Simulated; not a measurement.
# What r²SCAN and MP2 cost for C3H2NaO

C3H2NaO (SMILES [CH]1[C]2[CH]3[O][Na]123) has 7 atoms, and is taken here as neutral and with spin multiplicity 2. A run at the MP2/def2-TZVPP level (184 basis functions) finished in 16 s, on 2 threads of an Intel Xeon at 2.5 GHz (Skylake/Cascade Lake). Every run below took under a minute.

Neighbour distances include: Na–O 2.16 Å, Na–C 2.49 to 2.68 Å, C–O 1.29 Å, C–C 1.26 to 1.39 Å. Single points, run with an electronic-structure code. Settings: unrestricted. Hardware for each run: 2 threads of an Intel Xeon at 2.5 GHz (Skylake/Cascade Lake).

| Method | Basis | Energy (hartree) | Correlation energy (hartree) | Dipole (D) | Wall time | Notes |
| --- | --- | --- | --- | --- | --- | --- |
| PBE0 | def2-TZVPD (204 functions) | −352.71735 | – | 5.57 | 18 s | also forces |
| MP2 | def2-TZVPP (184 functions) | −352.33333 | −0.84702 | – | 16 s | 5 frozen orbitals |
| CCSD(T) | def2-SVP (81 functions) | −351.81184 | −0.60667 | – | 29 s | 5 frozen orbitals |

No ratio to PBE0/def2-TZVPD is drawn for MP2/def2-TZVPP or CCSD(T)/def2-SVP, since the runs differ in settings. ⟨S²⟩ of the unrestricted determinant reaches 0.94, against 0.75 for a pure spin state.

Another geometry was used too. Neighbour distances include: Na–O 2.02 Å, Na–C 2.49 to 2.73 Å, C–O 1.27 Å, C–C 1.23 to 1.38 Å. Single point, run with an electronic-structure code. Settings: def2-SVP (81 functions); unrestricted; no search from other starts. r²SCAN-D4 took 4.8 s on 2 threads of an Intel Xeon at 2.5 GHz (Skylake/Cascade Lake). Result: energy −352.62452 hartree.

The MP2/def2-TZVPP run was launched with `dft run input.yaml --threads 2 --pin off --max-ram 4350MiB --events-out events.jsonl --progress --plain --runs-dir runs`.

Times are wall-clock times, each measured once on a host shared with other jobs, which makes it rough. The program was a development build of December 2026, and later builds may differ in speed. Unless noted, its times include a search for a lower state from other starts. Results belong to these settings; their convergence is not shown here.
